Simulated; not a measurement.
# What PBE and PBE0 cost for Ge2S2

Ge2S2 has 4 atoms, and is taken here with a charge of +1 and with spin multiplicity 2. A run at the PBE0-D4/def2-TZVP level (170 basis functions) finished in 6.0 s, on 4 threads of an Arm Neoverse V1. Every run below took under ten seconds.

Neighbour distances: Ge–Ge 2.98 Å, Ge–S 2.28 Å. Single points, run with an electronic-structure code. Settings: def2-TZVP (170 functions); unrestricted; no search from other starts. Each one ran with 4 threads of an Arm Neoverse V1.

| Method | Energy (hartree) | Wall time | Notes |
| --- | --- | --- | --- |
| PBE-D4 | −4949.27482 | 2.7 s | started from an earlier run |
| r²SCAN-D4 | −4950.14524 | 7.0 s | started from an earlier run |
| PBE0-D4 | −4949.42402 | 6.0 s |  |

No ratio to PBE-D4 is drawn for r²SCAN-D4 or PBE0-D4, because of different settings or a start from an earlier run.

The PBE0-D4 run was launched with `dft run in.yaml --threads 4 --pin off --events-out ev --progress --plain --max-ram 4787MiB`.

Times are wall-clock times, each measured once on a host shared with other jobs, which makes it rough. The times of the program are those of a development build of December 2026. Results belong to these settings; their convergence is not shown here.
